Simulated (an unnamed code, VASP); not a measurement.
# What PBE and HSE06 cost for Si24O48Cl

The system is a supercell of composition Si24O48Cl with a charge of −1 per cell. A run at the HSE06 level (73 atoms, 1×1×1 k mesh) took 11 min in VASP, on one NVIDIA H100 GPU and 4 MPI ranks on an AMD EPYC 7R13 (Zen 3).

Cell: 73 atoms, edges of 10.042, 10.042 and 11.019 Å, angles of 90°, 90° and 120°, 13.18 Å³ per atom. Single points with forces and stress, run with VASP 6.6.1. Settings: a 1×1×1 k mesh; no spin polarisation.

| Method | Basis | Largest force (eV/Å) | Wall time | Hardware | Notes |
| --- | --- | --- | --- | --- | --- |
| PBE | PAW (Cl, O, Si), 520 eV | 0.032 | 7.0 min | 1 MPI rank, AMD EPYC (Zen 5) |  |
| r²SCAN | PAW (Cl, O, Si), 580 eV | 0.427 | 3.1 min | 1 × NVIDIA H100 + 1 MPI rank, AMD EPYC 7R13 (Zen 3) |  |
| HSE06 | PAW (Cl, O, Si), 520 eV | 0.523 | 11 min | 1 × NVIDIA H100 + 4 MPI ranks, AMD EPYC 7R13 (Zen 3) | PRECFOCK = Fast |

No ratio to PBE is drawn for r²SCAN or HSE06, since the runs differ in hardware and settings. The times of r²SCAN and HSE06 include a first step with PBE, which took 62 s and 2.9 min. A busy host probably lengthened the runs of r²SCAN and HSE06.

The cell is the same as above. Single points with forces, computed with the unnamed code. Settings: no spin polarisation. Hardware for each run: 8 threads of an Arm Neoverse V1.

| Method | Basis | k mesh | Gap (eV) | Largest force (eV/Å) |
| --- | --- | --- | --- | --- |
| PBE | PAW (an earlier set), 420 eV | 1×1×1 shifted | 5.09 | 0.037 |
| r²SCAN | PAW (an earlier set), 500 eV | 1×1×1 | 4.90 | 0.404 |
| HSE06 | PAW (an earlier set), 420 eV | 1×1×1 | 5.90 | 0.487 |

No ratio to PBE is drawn for r²SCAN or HSE06, since the runs differ in settings.

Each step of the HSE06 (VASP) run was launched with `mpirun -np 4 vasp_gam > vasp.out`.

Each time is the wall time of a single run on a host shared with other jobs, which makes it rough. Other jobs may have used the GPU too. Gaps lie between the cell's highest filled and lowest empty level on the k mesh. The 1×1×1 mesh is coarse, and a denser one would cost more. The results hold for the settings shown, and need not be converged.
